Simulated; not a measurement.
What PBE and r²SCAN cost for ScRu2

The system is a crystal of composition ScRu2. A run at the r²SCAN level (12 atoms, 12×12×6 k mesh) took 5.3 min, on 1 thread of an Intel Xeon Platinum 8488C (Sapphire Rapids). Every run below took under ten minutes.

Cell: 12 atoms, space group P6_3/mmc, edges of 5.131, 5.131 and 8.624 Å, angles of 90°, 90° and 120°, 16.39 Å³ per atom. Single points with forces, stress, bands on a path, DOS and populations, computed with an electronic-structure code. Settings: a 12×12×6 k mesh; no spin polarisation. Hardware for each run: 1 thread of an Intel Xeon Platinum 8488C (Sapphire Rapids).

Method  Basis        Gap (eV)  Pressure (GPa)  Largest force (eV/Å)  Wall time  Notes
PBE     PAW, 420 eV  none      0.0             0.001                 3.2 min    also fields on a grid
r²SCAN  PAW, 500 eV  none      −3.3            0.061                 5.3 min

No ratio is drawn from the two times, since the runs differ in settings.

The r²SCAN run was launched with:
    dft run input.yaml --threads 1 --pin off --max-ram 2560MiB --backend cpu --events-out ev --progress --plain --runs-dir out

Each time is the wall time of a single run on a shared host, where other jobs can slow it. The program was a development build of December 2026, and later builds may differ in speed. The results hold for the settings shown, and need not be converged.
